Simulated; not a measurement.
SnSiPH3 at 2 levels of theory: results, times and hardware

SnSiPH3 (SMILES [SiH3][P]=[Sn]) has 6 atoms, and is taken here as neutral and with spin multiplicity 1. A run at the r²SCAN-D4/def2-SVP level (77 basis functions) needed 2.2 s, on 1 thread of an Intel Xeon Platinum 8259CL (Cascade Lake). Every run below took under ten seconds.

Neighbour distances: Sn–P 2.31 Å, Si–P 2.23 Å, Si–H 1.46 to 1.47 Å. Single points, run with an electronic-structure code. Hardware for each run: 1 thread of an Intel Xeon Platinum 8259CL (Cascade Lake).

Method     Basis                    Energy (hartree)  HOMO–LUMO gap (eV)  Wall time  Notes
r²SCAN-D4  def2-SVP (77 functions)  −846.77107        2.17                2.2 s      no search from other starts; core potential
HF         STO-3G (48 functions)    −6587.48932       –                   1.2 s

No cost ratio is given, since the runs differ in settings.

The r²SCAN-D4/def2-SVP run was launched with:
    dft run input.yaml --threads 1 --pin off --max-ram 2610MiB --events-out events.jsonl --progress --plain --runs-dir runs

Each time is the wall time of a single run on a shared host, where other jobs can slow it. The program was a development build of December 2026, and later builds may differ in speed. Unless noted, its times include a search for a lower state from other starts. The results hold for the settings shown, and need not be converged.
